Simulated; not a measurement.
# The cost of calculations on CaGa31O48

The system is a supercell of composition CaGa31O48. A run at the r²SCAN level (80 atoms, 1×1×1 k mesh) needed 16 s, on 8 threads of an AMD EPYC 9R45 (Zen 5). Every run below took under a minute.

Cell: 80 atoms, edges of 10.798 Å, angles of 55.9°, 10.06 Å³ per atom. Single points with forces, computed with an electronic-structure code. Settings: a 1×1×1 k mesh; spin-polarised; total moment held. Each one ran with 8 threads of an AMD EPYC 9R45 (Zen 5).
- PBE (plane waves to 420 eV with PAW (an earlier set); started from an earlier run): 2.3 s; no gap, largest force 0.034 eV/Å, net moment 1.00 μB
- r²SCAN (plane waves to 500 eV with PAW (an earlier set)): 16 s; no gap, largest force 0.300 eV/Å, net moment 1.00 μB

No ratio is drawn from the two times, since the runs differ in settings.

The r²SCAN run was launched with `dft run input.yaml --threads 8 --pin off --max-ram 19783MiB --backend cpu --events-out ev --progress --plain --runs-dir out`.

Times are wall-clock times, each measured once on a host shared with other jobs, which makes it rough. The times of the program are those of a development build of December 2026. With spin, its times can include a search for a lower state. The 1×1×1 mesh is coarse, and a denser one would cost more. The results hold for the settings shown, and need not be converged.
